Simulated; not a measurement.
# How long does RPA@HF take for C2H7AlS2?

C2H7AlS2 has 12 atoms, and is taken here with a charge of −1 and with spin multiplicity 2. A run at the RPA@HF/cc-pVTZ-DK level (260 basis functions) needed 43 s, on 4 threads of an Arm Neoverse V1.

Neighbour distances include: S–S 2.08 Å, Al–S 2.26 to 2.40 Å, C–S 1.80 Å, Al–C 1.95 Å. Single point, computed with an electronic-structure code. Settings: cc-pVTZ-DK (260 functions); unrestricted; density fitting. RPA@HF (17 frozen orbitals) took 43 s on 4 threads of an Arm Neoverse V1. Result: energy −1120.47042 hartree, correlation energy −0.99307 hartree.

Another geometry was used too. Neighbour distances include: S–S 2.12 Å, Al–S 2.28 to 2.40 Å, C–S 1.77 Å, Al–C 1.98 Å. The geometry need not be a minimum. Single point with forces, computed with an electronic-structure code. Settings: aug-cc-pVTZ (403 functions); unrestricted. LC-ωPBE took 4.0 min on 4 threads of an Arm Neoverse V1. Result: energy −1118.98677 hartree.

The RPA@HF/cc-pVTZ-DK run was launched with `dft run in.yaml --threads 4 --pin off --events-out ev --progress --plain --max-ram 10444MiB`.

Each time is the wall time of a single run on a shared host, where other jobs can slow it. The times of the program are those of a development build of December 2026. Unless noted, its times include a search for a lower state from other starts. Results belong to these settings; their convergence is not shown here.
